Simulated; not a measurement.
# PbBi: results and run times by method

The system is a crystal of composition PbBi. A relaxation of cell and atoms at the r²SCAN level (2 atoms, 15×15×8 k mesh) needed 3.7 min, on 1 thread of an Arm Neoverse V1. Every run below took under five minutes.

Starting cell: 2 atoms, space group P-6m2, edges of 3.489, 3.489 and 5.916 Å, angles of 90°, 90° and 120°, 31.17 Å³ per atom. Relaxations of cell and atoms, run with an electronic-structure code. Settings: no spin polarisation.

| Method | Basis | k mesh | Relaxed volume (Å³/atom) | Gap (eV) | Wall time | Hardware | Notes |
| --- | --- | --- | --- | --- | --- | --- | --- |
| PBE | PAW, 420 eV | 18×18×10 | 31.91 | none | 49 s | 1 thread, Intel Xeon 6975P-C (Granite Rapids) |  |
| r²SCAN | PAW, 500 eV | 15×15×8 | 31.35 | none | 3.7 min | 1 thread, Arm Neoverse V1 | also fields on a grid |

No ratio is drawn from the two times, since the runs differ in hardware and settings.

The r²SCAN run was launched with `dft run input.yaml --threads 1 --pin off --max-ram 2560MiB --backend cpu --events-out ev --progress --plain --runs-dir out`.

Each time is the wall time of a single run on a shared host, where other jobs can slow it. The program was a development build of December 2026, and later builds may differ in speed. Results belong to these settings; their convergence is not shown here.
